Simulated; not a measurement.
# What PBE and PBE0 cost for Zn4H14S4

Zn4H14S4 has 22 atoms, and is taken here with a charge of −1 and with spin multiplicity 2. A run at the PBE0-D4/def2-TZVP level (424 basis functions) took 6.0 s, on one NVIDIA H100 GPU and 2 threads of an AMD EPYC 7R13 (Zen 3). Every run below took under ten seconds.

Neighbour distances: Zn–S 2.49 to 2.50 Å, Zn–H 1.57 to 1.60 Å, S–H 1.36 to 1.37 Å. No bond of normal length joins Zn3H7S and ZnH7S3, which come within 2.49 Å. Single points, run with an electronic-structure code. Settings: def2-TZVP (424 functions); unrestricted; no search from other starts; density fitting. Hardware for each run: one NVIDIA H100 GPU and 2 threads of an AMD EPYC 7R13 (Zen 3).
- PBE-D4 (started from an earlier run): 4.6 s; energy −8717.01856 hartree
- PBE0-D4: 6.0 s; energy −8717.21868 hartree

No cost ratio is given, since the runs differ in settings. The highest filled level lies above zero in at least one run, where the extra charge is then held only by the finite basis.

The PBE0-D4 run was launched with `dft run in.yaml --threads 2 --pin off --events-out ev --progress --plain --max-ram 20480MiB --backend cuda --devices 0, --max-vram 18GiB`.

Times are wall-clock times, each measured once on a shared host, where other jobs can slow it. Other jobs may have used the GPU too. The program was a development build of December 2026, and later builds may differ in speed. The results hold for the settings shown, and need not be converged.
